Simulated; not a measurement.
# Pt2H3 at 8 levels of theory: results, times and hardware

Pt2H3 has 5 atoms, and is taken here with a charge of −1 and with spin multiplicity 5, which need not be its ground state. A run at the RPA@PBE/def2-TZVPD level (113 basis functions) needed 3.6 s, on 4 threads of an Arm Neoverse V1, building on an earlier run. Every run below took under a minute.

Neighbour distances: Pt–Pt 2.45 Å, Pt–H 1.59 to 1.93 Å. Single points, computed with an electronic-structure code. Settings: def2-TZVPD (113 functions); unrestricted; no search from other starts; core potential; started from an earlier run. Each one ran with 4 threads of an Arm Neoverse V1.

| Method | Energy (hartree) | Correlation energy (hartree) | Wall time | Notes |
| --- | --- | --- | --- | --- |
| PBE-D4 | −240.56002 | – | 2.2 s |  |
| B97M-V | −240.41953 | – | 12 s |  |
| r²SCAN-D4 | −240.57777 | – | 5.5 s |  |
| BHLYP-D4 | −240.14047 | – | 7.0 s |  |
| r²SCAN0-D4 | −240.43378 | – | 12 s |  |
| r²SCANh-D4 | −240.51922 | – | 11 s |  |
| PBE-QIDH | −240.05659 | – | 6.5 s | no frozen orbitals |
| RPA@PBE | −239.71921 | −1.28698 | 3.6 s | no frozen orbitals |

No ratio to PBE-D4 is drawn for the higher levels, because of a start from an earlier run. The highest filled level lies above zero in at least one run, where the extra charge is then held only by the finite basis.

The RPA@PBE run was launched with `dft run in.yaml --threads 4 --pin off --events-out ev --progress --plain --max-ram 3916MiB`.

Times are wall-clock times, each measured once on a shared host, where other jobs can slow it. The program was a development build of December 2026, and later builds may differ in speed. The results hold for the settings shown, and need not be converged.
